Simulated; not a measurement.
# What PBE and CCSD(T) cost for CH3AlF

CH3AlF (SMILES F[CH][AlH2]) has 6 atoms, and is taken here as neutral and with spin multiplicity 2. A run at the CCSD(T)/def2-TZVPP level (146 basis functions) finished in 29 s, on 2 threads of an Intel Xeon Platinum 8488C (Sapphire Rapids). Every run below took under a minute.

Neighbour distances: Al–C 1.93 Å, C–F 1.34 Å, Al–H 1.58 Å, C–H 1.09 Å. Single points, computed with an electronic-structure code. Settings: def2-TZVPP (146 functions); unrestricted. Each one ran with 2 threads of an Intel Xeon Platinum 8488C (Sapphire Rapids).
- PBE-D4: 1.6 s; energy −381.87877 hartree
- r²SCAN-D4: 2.5 s; energy −382.07313 hartree
- B3LYP-D4: 1.9 s; energy −382.19974 hartree
- PBE0-D4: 1.9 s; energy −381.90602 hartree
- ωB97M-V: 4.8 s; energy −382.09779 hartree
- CCSD(T) (7 frozen orbitals): 29 s; energy −381.48663 hartree, correlation energy −0.51350 hartree

No ratio to PBE-D4 is drawn for the higher levels, because of different settings or searches for a lower state.

The CCSD(T) run was launched with `dft run in.yaml --threads 2 --pin off --events-out ev --progress --plain --max-ram 4352MiB`.

Times are wall-clock times, each measured once on a shared host, where other jobs can slow it. The times of the program are those of a development build of December 2026. Unless noted, its times include a search for a lower state from other starts. Results belong to these settings; their convergence is not shown here.
